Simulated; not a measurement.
The cost of calculations on Li5H6

Li5H6 has 11 atoms, and is taken here with a charge of −1 and with spin multiplicity 3, which need not be its ground state. A run at the PBE0-D4/def2-TZVPD level (139 basis functions) finished in 5.0 s, on 4 threads of an Arm Neoverse V2. Every run below took under ten seconds.

Neighbour distances: Li–Li 2.48 to 2.84 Å, Li–H 1.79 to 1.87 Å, H–H 0.75 Å. No bond of normal length joins Li5H4 and H2, which come within 2.11 Å. Single points, computed with an electronic-structure code. Settings: def2-TZVPD (139 functions); unrestricted; no search from other starts. Hardware for each run: 4 threads of an Arm Neoverse V2.

Method     Energy (hartree)  Wall time  Notes
PBE-D4     −41.08740         2.8 s      started from an earlier run
r²SCAN-D4  −41.18373         8.0 s      started from an earlier run
PBE0-D4    −41.11500         5.0 s

No ratio to PBE-D4 is drawn for r²SCAN-D4 or PBE0-D4, because of different settings or a start from an earlier run. The highest filled level lies above zero in at least one run, where the extra charge is then held only by the finite basis.

The PBE0-D4 run was launched with:
    dft run in.yaml --threads 4 --pin off --events-out ev --progress --plain --max-ram 3916MiB

Each time is the wall time of a single run on a host shared with other jobs, which makes it rough. The program was a development build of December 2026, and later builds may differ in speed. Results belong to these settings; their convergence is not shown here.
